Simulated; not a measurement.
# CHGeO2 at 2 levels of theory: results, times and hardware

CHGeO2 (SMILES [O-][C]1=[GeH][O]1) has 5 atoms, and is taken here with a charge of −1 and with spin multiplicity 3, which need not be its ground state. A run at the PBE0/def2-TZVPD level (180 basis functions) took 3.3 s, on 2 threads of an AMD EPYC 9B45 (Zen 5).

Neighbour distances: Ge–O 2.11 Å, Ge–C 2.00 Å, C–O 1.22 to 1.30 Å, Ge–H 1.61 Å. Single point, computed with an electronic-structure code. Settings: def2-TZVPD (180 functions); unrestricted. PBE0 took 3.3 s on 2 threads of an AMD EPYC 9B45 (Zen 5). Result: energy −2265.73210 hartree.

Another geometry was used too. Neighbour distances: Ge–O 2.04 Å, Ge–C 1.93 Å, C–O 1.22 to 1.30 Å, Ge–H 1.75 Å. Single point, computed with an electronic-structure code. Settings: def2-SVPD (112 functions); unrestricted; no search from other starts. r²SCAN-D4 took 1.2 s on 2 threads of an AMD EPYC 9B45 (Zen 5). Result: energy −2265.61555 hartree.

The PBE0/def2-TZVPD run was launched with `dft run input.yaml --threads 2 --pin off --max-ram 4350MiB --events-out events.jsonl --progress --plain --runs-dir runs`.

Times are wall-clock times, each measured once on a host shared with other jobs, which makes it rough. The times of the program are those of a development build of December 2026. Unless noted, its times include a search for a lower state from other starts. The results hold for the settings shown, and need not be converged.
